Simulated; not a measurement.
What PBE and CCSD(T) cost for C5H8NO

C5H8NO has 15 atoms, and is taken here as neutral and with spin multiplicity 2. A run at the CCSD(T)/def2-SVP level (138 basis functions) finished in 58 s, on 8 threads of an Arm Neoverse V2. Every run below took under a minute.

Neighbour distances: C–O 1.22 Å, C–N 1.37 to 1.45 Å, C–C 1.48 to 1.53 Å, C–H 1.09 to 1.11 Å. Single points, computed with an electronic-structure code. Settings: def2-SVP (138 functions); unrestricted. Each run used 8 threads of an Arm Neoverse V2.

Method   Energy (hartree)  Correlation energy (hartree)  Wall time  Notes
BLYP     −324.90639        –                             1.4 s
PBE      −324.64615        –                             1.4 s
r²SCAN   −324.86261        –                             2.9 s
HF       −323.04467        –                             0.87 s
B3LYP    −325.04456        –                             1.9 s
PBE0-D4  −324.68728        –                             1.9 s
ωB97M-V  −324.90305        –                             6.9 s
B2PLYP   −324.69752        –                             2.6 s      7 frozen orbitals
MP2      −324.04076        −0.99609                      1.1 s      7 frozen orbitals
RPA@PBE  −324.57805        −1.59535                      2.7 s      7 frozen orbitals
CCSD(T)  −324.13583        −1.09116                      58 s       7 frozen orbitals

No ratio to PBE is drawn for the higher levels, because of different settings or searches for a lower state. MP2 gives 91 % of the correlation energy of CCSD(T).

The CCSD(T) run was launched with:
    dft run molecule.yaml --threads 8 --pin off --max-ram 17400MiB --events-out events.jsonl --progress --plain --runs-dir runs

Times are wall-clock times, each measured once on a shared host, where other jobs can slow it. The program was a development build of December 2026, and later builds may differ in speed. Unless noted, its times include a search for a lower state from other starts. The results hold for the settings shown, and need not be converged.
